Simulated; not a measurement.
# The cost of calculations on SnH3SeS

SnH3SeS (SMILES [SH2+][Sn]#[SeH]) has 6 atoms, and is taken here with a charge of +1 and with spin multiplicity 1. A run at the CCSD(T)/def2-TZVP level (153 basis functions) finished in 68 s, on 2 threads of an Arm Neoverse V1.

Neighbour distances: Sn–Se 2.53 Å, Sn–S 2.81 Å, Se–H 1.48 Å, S–H 1.36 Å. Single points, run with an electronic-structure code. Settings: core potential. Hardware for each run: 2 threads of an Arm Neoverse V1.

| Method | Basis | Energy (hartree) | Correlation energy (hartree) | HOMO–LUMO gap (eV) | Wall time | Notes |
| --- | --- | --- | --- | --- | --- | --- |
| PBE0 | def2-TZVPD (186 functions) | −3015.24705 | – | 4.36 | 9.6 s | also forces |
| CCSD(T) | def2-TZVP (153 functions) | −3013.09603 | −0.79071 | – | 68 s | 18 frozen orbitals |

No cost ratio is given, since the runs differ in settings.

Another geometry was used too. Neighbour distances: Sn–Se 2.50 Å, Sn–S 2.79 Å, Se–H 1.45 Å, S–H 1.33 Å. Single point, computed with an electronic-structure code. Settings: def2-SVP (91 functions); no search from other starts; core potential. r²SCAN-D4 took 1.9 s on 2 threads of an Arm Neoverse V1. Result: energy −3015.27026 hartree.

The CCSD(T)/def2-TZVP run was launched with `dft run input.yaml --threads 2 --pin off --max-ram 4350MiB --events-out events.jsonl --progress --plain --runs-dir runs`.

Times are wall-clock times, each measured once on a shared host, where other jobs can slow it. The times of the program are those of a development build of December 2026. Unless noted, its times include a search for a lower state from other starts. The results hold for the settings shown, and need not be converged.
